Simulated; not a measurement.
# PS: results and run times by method

PS has 2 atoms, and is taken here as neutral and with spin multiplicity 4, which need not be its ground state. A run at the CCSD(T)/def2-QZVPP level (140 basis functions) needed 7.0 s, on 4 threads of an AMD EPYC 7R43 (Zen 3).

Neighbour distances: P–S 2.14 Å. The geometry need not be a minimum. Single points, computed with an electronic-structure code.

| Method | Basis | Energy (hartree) | Correlation energy (hartree) | Wall time | Hardware | Notes |
| --- | --- | --- | --- | --- | --- | --- |
| BLYP | 6-31G (26 functions) | −739.37333 | – | 1.1 s | 1 thread, Arm Neoverse V2 | unrestricted |
| PBE | 6-31G (26 functions) | −739.04133 | – | 1.1 s | 1 thread, Arm Neoverse V2 | unrestricted |
| r²SCAN | 6-31G (26 functions) | −739.31777 | – | 2.7 s | 1 thread, Arm Neoverse V2 | unrestricted |
| HF | 6-31G (26 functions) | −738.13888 | – | 0.24 s | 1 thread, Arm Neoverse V2 | unrestricted |
| B3LYP | 6-31G (26 functions) | −739.40392 | – | 0.84 s | 1 thread, Arm Neoverse V2 | unrestricted |
| PBE0 | 6-31G (26 functions) | −739.10172 | – | 0.57 s | 1 thread, Arm Neoverse V2 | unrestricted |
| ωB97M-V | 6-31G (26 functions) | −739.32447 | – | 2.9 s | 1 thread, Arm Neoverse V2 | unrestricted |
| B2PLYP | 6-31G (26 functions) | −739.05843 | – | 0.75 s | 1 thread, Arm Neoverse V2 | 10 frozen orbitals; unrestricted |
| RPA@PBE | 6-31G (26 functions) | −738.26491 | −0.14043 | 1.7 s | 1 thread, Arm Neoverse V2 | 10 frozen orbitals; unrestricted |
| SC-NEVPT2(5,5) | 6-31G (26 functions) | −738.20036 | – | 0.45 s | 1 thread, Arm Neoverse V2 | frozen core; restricted open-shell |
| CCSD(T) | 6-31G (26 functions) | −738.21399 | −0.07511 | 0.60 s | 1 thread, Arm Neoverse V2 | 10 frozen orbitals; unrestricted |
| CCSD(T) | def2-QZVPP (140 functions) | −738.57378 | −0.30898 | 7.0 s | 4 threads, AMD EPYC 7R43 (Zen 3) | 10 frozen orbitals; unrestricted |
| CCSDT(Q) | 6-31G (26 functions) | −738.21463 | −0.07575 | 2.9 s | 1 thread, Arm Neoverse V2 | 10 frozen orbitals; unrestricted |
| CCSDTQ | 6-31G (26 functions) | −738.21463 | −0.07575 | 33 s | 1 thread, Arm Neoverse V2 | 10 frozen orbitals; unrestricted |
| full CI | 6-31G (26 functions) | −738.21463 | – | 1.7 min | 1 thread, Arm Neoverse V2 | 10 frozen orbitals; restricted open-shell |

No ratio to PBE/6-31G is drawn for the higher levels, because of different hardware or settings or searches for a lower state. CCSDTQ/6-31G lies 0.64 millihartree below CCSD(T)/6-31G.

Another geometry was used too. Neighbour distances: P–S 2.59 Å. The geometry need not be a minimum. Single points, run with an electronic-structure code. Settings: 6-31G (26 functions). Each one ran with 1 thread of an Arm Neoverse V2.

| Method | Energy (hartree) | Correlation energy (hartree) | Wall time | Notes |
| --- | --- | --- | --- | --- |
| PBE | −739.04028 | – | 1.1 s | unrestricted |
| MP2 | −739.89705 | −0.06614 | 0.66 s | 10 frozen orbitals; restricted open-shell; scalar-relativistic; also forces |

No ratio is drawn from the two times, since the runs differ in settings.

The CCSD(T)/def2-QZVPP run was launched with `dft run in.yaml --threads 4 --pin off --events-out ev --progress --plain --max-ram 9574MiB`.

Each time is the wall time of a single run on a shared host, where other jobs can slow it. The program was a development build of December 2026, and later builds may differ in speed. Unless noted, its times include a search for a lower state from other starts. Results belong to these settings; their convergence is not shown here.
